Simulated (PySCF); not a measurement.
# What CAM-B3LYP and PBE0 cost for C3H8O3Si

C3H8O3Si (SMILES CO[SiH](C=O)OC) has 15 atoms, and is taken here as neutral and with spin multiplicity 1. An NMR calculation at the PBE0/pcSseg-1 level (166 basis functions) finished in 24 s in PySCF, on 1 thread of an Arm Neoverse V2.

Neighbour distances include: Si–O 1.65 Å, Si–C 1.91 Å, C–O 1.21 to 1.40 Å, Si–H 1.50 Å. NMR calculations, computed with PySCF 2.14.0 (with in-house routines). Settings: pcSseg-1 (166 functions); density fitting. Each one ran with 1 thread of an Arm Neoverse V2.
- CAM-B3LYP: 24 s; mean C shielding 63.1 ppm, mean H shielding 26.58 ppm, HOMO–LUMO gap 8.03 eV
- PBE0 (also field gradients and fields on a grid): 24 s; mean C shielding 66.7 ppm, mean H shielding 26.50 ppm, HOMO–LUMO gap 5.35 eV

No cost ratio is given, since the runs differ in settings.

Times are wall-clock times, each measured once on a host shared with other jobs, which makes it rough. Results belong to these settings; their convergence is not shown here.
